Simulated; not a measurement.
# What PBE and CCSD(T) cost for CH4ClNSeSi

CH4ClNSeSi (SMILES N=C([SeH])[SiH2]Cl) has 9 atoms, and is taken here as neutral and with spin multiplicity 1. A run at the CCSD(T)/def2-TZVPP level (250 basis functions) finished in 4.5 min, on 4 threads of an Arm Neoverse V1. Every run below took under five minutes.

Neighbour distances include: C–Se 1.92 Å, Si–Cl 2.05 Å, Si–C 1.89 Å, C–N 1.26 Å. Single points, computed with an electronic-structure code. Hardware for each run: 4 threads of an Arm Neoverse V1.

| Method | Basis | Energy (hartree) | Correlation energy (hartree) | HOMO–LUMO gap (eV) | Dipole (D) | Wall time | Notes |
| --- | --- | --- | --- | --- | --- | --- | --- |
| PBE-D4 | def2-TZVPP (250 functions) | −3245.79788 | – | 3.93 | 1.99 | 3.2 s | also forces |
| r²SCAN-D4 | def2-TZVPP (250 functions) | −3246.48330 | – | 4.30 | 2.11 | 7.5 s | also forces |
| PBE0-D4 | def2-TZVPP (250 functions) | −3245.93981 | – | 5.98 | – | 5.0 s |  |
| ωB97M-V | def2-TZVPP (250 functions) | −3246.38531 | – | 10.28 | 2.18 | 17 s | also forces |
| ωB97X-V | def2-TZVPP (250 functions) | −3246.23472 | – | 10.48 | – | 12 s |  |
| B2PLYP | def2-TZVPP (250 functions) | −3245.89412 | – | – | – | 8.5 s | 21 frozen orbitals |
| MP2 | def2-QZVPP (463 functions) | −3244.38446 | −1.30136 | – | – | 32 s | 21 frozen orbitals |
| CCSD(T) | def2-TZVPP (250 functions) | −3244.04059 | −1.03095 | – | – | 4.5 min | 21 frozen orbitals |

On like hardware and at like settings, r²SCAN-D4/def2-TZVPP took about 2.3 times as long as PBE-D4/def2-TZVPP, and ωB97M-V/def2-TZVPP about 5.3 times. No ratio to PBE-D4/def2-TZVPP is drawn for the other higher levels, since the runs differ in settings.

The CCSD(T)/def2-TZVPP run was launched with `dft run in.yaml --threads 4 --pin off --events-out ev --progress --plain --max-ram 10444MiB`.

Times are wall-clock times, each measured once on a host shared with other jobs, which makes it rough. The program was a development build of December 2026, and later builds may differ in speed. Unless noted, its times include a search for a lower state from other starts. Results belong to these settings; their convergence is not shown here.
